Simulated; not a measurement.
# The cost of calculations on HgF3

HgF3 has 4 atoms, and is taken here with a charge of −1 and with spin multiplicity 3, which need not be its ground state. A run at the RPA@PBE/def2-TZVPD level (166 basis functions) took 9.0 s, on 2 threads of an Arm Neoverse V1, building on an earlier run. Every run below took under a minute.

Neighbour distances: Hg–F 2.11 to 2.21 Å. Single points, computed with an electronic-structure code. Settings: def2-TZVPD (166 functions); unrestricted; no search from other starts; core potential; started from an earlier run. Each run used 2 threads of an Arm Neoverse V1.

| Method | Energy (hartree) | Correlation energy (hartree) | Wall time | Notes |
| --- | --- | --- | --- | --- |
| LDA | −451.00979 | – | 2.2 s |  |
| PBE-D4 | −452.89390 | – | 4.2 s |  |
| r²SCAN-D4 | −453.07277 | – | 8.5 s |  |
| B3LYP-D4 | −453.17961 | – | 6.5 s |  |
| HSE06-D4 | −452.80705 | – | 6.0 s |  |
| PBE0-D4 | −452.81954 | – | 6.5 s |  |
| PBE-QIDH | −452.57753 | – | 12 s | 3 frozen orbitals |
| MP2 | −452.08165 | −1.21249 | 6.0 s | 3 frozen orbitals |
| RPA@PBE | −452.57117 | −1.80366 | 9.0 s | 3 frozen orbitals |

No ratio to PBE-D4 is drawn for the higher levels, because of a start from an earlier run.

The RPA@PBE run was launched with `dft run in.yaml --threads 2 --pin off --events-out ev --progress --plain --max-ram 4352MiB`.

Each time is the wall time of a single run on a shared host, where other jobs can slow it. The times of the program are those of a development build of December 2026. Results belong to these settings; their convergence is not shown here.
